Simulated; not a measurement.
# The cost of calculations on C6H8N2

C6H8N2 (SMILES CC(C)=C1C=NC=N1) has 16 atoms, and is taken here as neutral and with spin multiplicity 1. A run at the CCSD(T)/def2-SVP level (152 basis functions) took 2.1 min, on 2 threads of an Intel Xeon at 2.5 GHz (Skylake/Cascade Lake).

Neighbour distances: C–N 1.31 to 1.41 Å, C–C 1.38 to 1.50 Å, C–H 1.10 to 1.11 Å. Single points, run with an electronic-structure code. Hardware for each run: 2 threads of an Intel Xeon at 2.5 GHz (Skylake/Cascade Lake).
- MP2 (def2-TZVPP, 360 functions; 8 frozen orbitals): 50 s; energy −342.21984 hartree, correlation energy −1.37000 hartree
- CCSD(T) (def2-SVP, 152 functions; 8 frozen orbitals): 2.1 min; energy −341.69973 hartree, correlation energy −1.22993 hartree

No cost ratio is given, since the runs differ in settings.

Another geometry was used too. Neighbour distances: C–N 1.29 to 1.40 Å, C–C 1.35 to 1.49 Å, C–H 1.07 to 1.09 Å. Single point, run with an electronic-structure code. Settings: def2-SVP (152 functions); no search from other starts. r²SCAN-D4 took 7.2 s on 2 threads of an Intel Xeon at 2.5 GHz (Skylake/Cascade Lake). Result: energy −342.47364 hartree, HOMO–LUMO gap 2.96 eV.

The CCSD(T)/def2-SVP run was launched with `dft run input.yaml --threads 2 --pin off --max-ram 5220MiB --events-out events.jsonl --progress --plain --runs-dir runs`.

Times are wall-clock times, each measured once on a host shared with other jobs, which makes it rough. The times of the program are those of a development build of December 2026. Unless noted, its times include a search for a lower state from other starts. Results belong to these settings; their convergence is not shown here.
